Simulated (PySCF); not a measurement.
# Timings for C3H8BFSi: PBE, B3LYP and more

C3H8BFSi (SMILES B[SiH]1CC(F)C1) has 14 atoms, and is taken here as neutral and with spin multiplicity 1. An NMR calculation at the B3LYP/pcSseg-1 level (149 basis functions) finished in 15 s in PySCF, on 1 thread of an Intel Xeon Platinum 8488C (Sapphire Rapids).

Neighbour distances include: Si–C 1.92 Å, B–Si 2.01 Å, C–F 1.38 Å, C–C 1.53 Å. NMR calculations, computed with PySCF 2.14.0 (with in-house routines). Settings: pcSseg-1 (149 functions); density fitting. Hardware for each run: 1 thread of an Intel Xeon Platinum 8488C (Sapphire Rapids).
- KT2: 20 s; mean C shielding 136.4 ppm, mean H shielding 26.54 ppm, HOMO–LUMO gap 3.17 eV
- PBE: 20 s; mean C shielding 133.0 ppm, mean H shielding 26.49 ppm, HOMO–LUMO gap 3.09 eV
- B3LYP: 15 s; mean C shielding 133.6 ppm, mean H shielding 26.89 ppm, HOMO–LUMO gap 4.89 eV
- PBE0: 13 s; mean C shielding 140.2 ppm, mean H shielding 26.67 ppm, HOMO–LUMO gap 5.29 eV
- mPW1PW91: 12 s; mean C shielding 139.4 ppm, mean H shielding 26.77 ppm, HOMO–LUMO gap 5.35 eV

At the same numerical settings on the same kind of machine, PBE0 took about 0.63 times as long as PBE. A ratio under one can come from fewer iterations or a quieter host.

Each time is the wall time of a single run on a shared host, where other jobs can slow it. The results hold for the settings shown, and need not be converged.
